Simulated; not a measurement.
The cost of calculations on C2H2BF

C2H2BF has 6 atoms, and is taken here as neutral and with spin multiplicity 1. A run at the CCSD(T)/def2-TZVPP level (152 basis functions) finished in 27 s, on 2 threads of an Intel Xeon Platinum 8259CL (Cascade Lake). Every run below took under a minute.

Neighbour distances: C–F 1.34 Å, C–C 1.33 Å, B–C 1.56 Å, C–H 1.08 to 1.09 Å. Single points, computed with an electronic-structure code. Settings: def2-TZVPP (152 functions). Each one ran with 2 threads of an Intel Xeon Platinum 8259CL (Cascade Lake).

Method     Energy (hartree)  Correlation energy (hartree)  HOMO–LUMO gap (eV)  Wall time  Notes
PBE-D4     −201.78632        –                             –                   2.4 s
r²SCAN-D4  −201.91192        –                             –                   4.3 s
B3LYP-D4   −202.03722        –                             –                   3.4 s
PBE0-D4    −201.79522        –                             3.97                3.0 s
ωB97M-V    −201.96028        –                             –                   8.6 s
CCSD(T)    −201.63772        −0.68280                      –                   27 s       4 frozen orbitals

No ratio to PBE-D4 is drawn for the higher levels, because of possibly different loads on the hosts.

The CCSD(T) run was launched with:
    dft run in.yaml --threads 2 --pin off --events-out ev --progress --plain --max-ram 4352MiB

Each time is the wall time of a single run on a host shared with other jobs, which makes it rough. The times of the program are those of a development build of December 2026. Unless noted, its times include a search for a lower state from other starts. Results belong to these settings; their convergence is not shown here.
